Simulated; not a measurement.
# Timings for C3H7BN2: r²SCAN, CCSD(T) and more

C3H7BN2 (SMILES CNB(C)C#N) has 13 atoms, and is taken here as neutral and with spin multiplicity 1. A run at the CCSD(T)/def2-SVP level (119 basis functions) needed 18 s, on 2 threads of an Intel Xeon at 2.7 GHz. Every run below took under a minute.

Neighbour distances include: C–N 1.16 to 1.45 Å, B–N 1.39 Å, B–C 1.56 to 1.57 Å, N–H 1.02 Å. Single points, computed with an electronic-structure code. Hardware for each run: 2 threads of an Intel Xeon at 2.7 GHz.

| Method | Basis | Energy (hartree) | Correlation energy (hartree) | Wall time | Notes |
| --- | --- | --- | --- | --- | --- |
| MP2 | def2-TZVPP (284 functions) | −252.41546 | −0.99515 | 12 s | 6 frozen orbitals |
| CCSD(T) | def2-SVP (119 functions) | −252.03345 | −0.89618 | 18 s | 6 frozen orbitals |

No ratio is drawn from the two times, since the runs differ in settings.

Another geometry was used too. Neighbour distances include: C–N 1.15 to 1.44 Å, B–N 1.38 Å, B–C 1.53 to 1.59 Å, N–H 1.01 Å. Single point, run with an electronic-structure code. Settings: def2-SVP (119 functions); no search from other starts. r²SCAN-D4 took 2.2 s on 2 threads of an Intel Xeon at 2.7 GHz. Result: energy −252.59136 hartree.

The CCSD(T)/def2-SVP run was launched with `dft run input.yaml --threads 2 --pin off --max-ram 4350MiB --events-out events.jsonl --progress --plain --runs-dir runs`.

Each time is the wall time of a single run on a shared host, where other jobs can slow it. The times of the program are those of a development build of December 2026. Unless noted, its times include a search for a lower state from other starts. Results belong to these settings; their convergence is not shown here.
